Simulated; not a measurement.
Timings for CuZn27S27: PBE, HSE06 and more

The system is a supercell of composition CuZn27S27 with a charge of +1 per cell. A run at the HSE06 level (55 atoms, 1×1×1 shifted k mesh) took 15 s, on one NVIDIA H100 GPU and 2 threads of an AMD EPYC 7R13 (Zen 3). Every run below took under a minute.

Cell: 55 atoms, edges of 11.548 Å, angles of 60°, 19.80 Å³ per atom. Single points with forces, computed with an electronic-structure code. Settings: no spin polarisation. Hardware for each run: one NVIDIA H100 GPU and 2 threads of an AMD EPYC 7R13 (Zen 3).

Method  Basis                         k mesh         Gap (eV)  Largest force (eV/Å)  Wall time
PBE     PAW (an earlier set), 420 eV  2×2×2 shifted  2.33      0.062                 4.5 s
r²SCAN  PAW (an earlier set), 500 eV  1×1×1 shifted  2.81      0.063                 3.2 s
HSE06   PAW (an earlier set), 420 eV  1×1×1 shifted  3.63      0.053                 15 s

No ratio to PBE is drawn for r²SCAN or HSE06, since the runs differ in settings.

Each time is the wall time of a single run on a host shared with other jobs, which makes it rough. Other jobs may have used the GPU too. The program was a development build of December 2026, and later builds may differ in speed. Gaps lie between the cell's highest filled and lowest empty level on the k mesh. The results hold for the settings shown, and need not be converged.
